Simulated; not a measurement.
# How long does CCSD(T) take for GaPH2F?

GaPH2F (SMILES [F][GaH][PH]) has 5 atoms, and is taken here as neutral and with spin multiplicity 2. A run at the CCSD(T)/def2-SVP level (74 basis functions) finished in 11 s, on 1 thread of an Arm Neoverse V1. Every run below took under a minute.

Neighbour distances: Ga–P 2.35 Å, Ga–F 1.77 Å, Ga–H 1.57 Å, P–H 1.43 Å. Single points, computed with an electronic-structure code. Settings: unrestricted. Each run used 1 thread of an Arm Neoverse V1.
- PBE0 (def2-TZVPD, 155 functions; also forces): 12 s; energy −2366.84037 hartree, dipole 1.78 D
- MP2 (def2-TZVPP, 149 functions; 15 frozen orbitals): 6.3 s; energy −2365.27728 hartree, correlation energy −0.60108 hartree
- CCSD(T) (def2-SVP, 74 functions; 15 frozen orbitals): 11 s; energy −2364.70489 hartree, correlation energy −0.52374 hartree

No ratio to PBE0/def2-TZVPD is drawn for MP2/def2-TZVPP or CCSD(T)/def2-SVP, since the runs differ in settings.

Another geometry was used too. Neighbour distances: Ga–P 2.34 Å, Ga–F 1.78 Å, Ga–H 1.57 Å, P–H 1.41 Å. Single point, run with an electronic-structure code. Settings: def2-SVP (74 functions); unrestricted; no search from other starts. r²SCAN-D4 took 4.2 s on 1 thread of an Arm Neoverse V1. Result: energy −2366.75127 hartree.

The CCSD(T)/def2-SVP run was launched with `dft run input.yaml --threads 1 --pin off --max-ram 2610MiB --events-out events.jsonl --progress --plain --runs-dir runs`.

Times are wall-clock times, each measured once on a shared host, where other jobs can slow it. The program was a development build of December 2026, and later builds may differ in speed. Unless noted, its times include a search for a lower state from other starts. The results hold for the settings shown, and need not be converged.
